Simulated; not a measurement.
CH3CuNSe at 2 levels of theory: results, times and hardware

CH3CuNSe (SMILES C=[N+]([CuH-])[Se-]) has 7 atoms, and is taken here with a charge of −1 and with spin multiplicity 1. A run at the r²SCAN-D4/def2-SVPD level (139 basis functions) needed 3.0 s, on 2 threads of an Arm Neoverse V2. Every run below took under ten seconds.

Neighbour distances include: N–Se 1.90 Å, Cu–N 1.86 Å, C–N 1.28 Å, Cu–H 1.46 Å. Single points, computed with an electronic-structure code. Each one ran with 2 threads of an Arm Neoverse V2.

Method     Basis                      Energy (hartree)  Wall time  Notes
r²SCAN-D4  def2-SVPD (139 functions)  −4136.12756       3.0 s      no search from other starts
HF         STO-3G (49 functions)      −4086.57856       1.4 s

No ratio is drawn from the two times, since the runs differ in settings.

The r²SCAN-D4/def2-SVPD run was launched with:
    dft run input.yaml --threads 2 --pin off --max-ram 4350MiB --events-out events.jsonl --progress --plain --runs-dir runs

Times are wall-clock times, each measured once on a shared host, where other jobs can slow it. The program was a development build of December 2026, and later builds may differ in speed. Unless noted, its times include a search for a lower state from other starts. Results belong to these settings; their convergence is not shown here.
